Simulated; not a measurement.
# CH3NSiZn: results and run times by method

CH3NSiZn has 7 atoms, and is taken here as neutral and with spin multiplicity 1. A run at the r²SCAN-D4/def2-SVP level (92 basis functions) finished in 1.7 s, on 2 threads of an Arm Neoverse V1. Every run below took under ten seconds.

Neighbour distances include: Zn–Si 2.35 Å, Si–C 1.77 Å, C–N 1.47 Å, N–H 1.02 Å. Single points, computed with an electronic-structure code. Each run used 2 threads of an Arm Neoverse V1.
- r²SCAN-D4 (def2-SVP, 92 functions; no search from other starts): 1.7 s; energy −2162.94775 hartree
- HF (STO-3G, 40 functions): 0.93 s; energy −2135.63667 hartree

No ratio is drawn from the two times, since the runs differ in settings.

The r²SCAN-D4/def2-SVP run was launched with `dft run input.yaml --threads 2 --pin off --max-ram 4350MiB --events-out events.jsonl --progress --plain --runs-dir runs`.

Each time is the wall time of a single run on a host shared with other jobs, which makes it rough. The program was a development build of December 2026, and later builds may differ in speed. Unless noted, its times include a search for a lower state from other starts. Results belong to these settings; their convergence is not shown here.
